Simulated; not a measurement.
# TiGa26As27: results and run times by method

The system is a supercell of composition TiGa26As27 with a charge of +1 per cell. A run at the HSE06 level (54 atoms, 1×1×1 shifted k mesh) finished in 50 s, on one NVIDIA H100 GPU and 4 threads of an AMD EPYC 7R13 (Zen 3), building on an earlier run.

Cell: 54 atoms, edges of 12.017 Å, angles of 60°, 22.72 Å³ per atom. Single points with forces, computed with an electronic-structure code. Settings: no spin polarisation. Each run used one NVIDIA H100 GPU and 4 threads of an AMD EPYC 7R13 (Zen 3).
- PBE (plane waves to 420 eV with PAW (an earlier set); 2×2×2 shifted mesh; started from an earlier run; also populations and analysis of states): 15 s; gap 0.65 eV, largest force 0.047 eV/Å
- r²SCAN (plane waves to 500 eV with PAW (an earlier set); 2×2×2 shifted mesh): 17 s; gap 0.89 eV, largest force 0.134 eV/Å
- HSE06 (plane waves to 420 eV with PAW (an earlier set); 1×1×1 shifted mesh; started from an earlier run; also populations and analysis of states): 50 s; largest force 0.166 eV/Å

No ratio to PBE is drawn for r²SCAN or HSE06, since the runs differ in settings. At one k point in this cell, the results of HSE06 may be off.

Times are wall-clock times, each measured once on a shared host, where other jobs can slow it. Other jobs may have used the GPU too. The times of the program are those of a development build of December 2026. Gaps lie between the cell's highest filled and lowest empty level on the k mesh. Results belong to these settings; their convergence is not shown here.
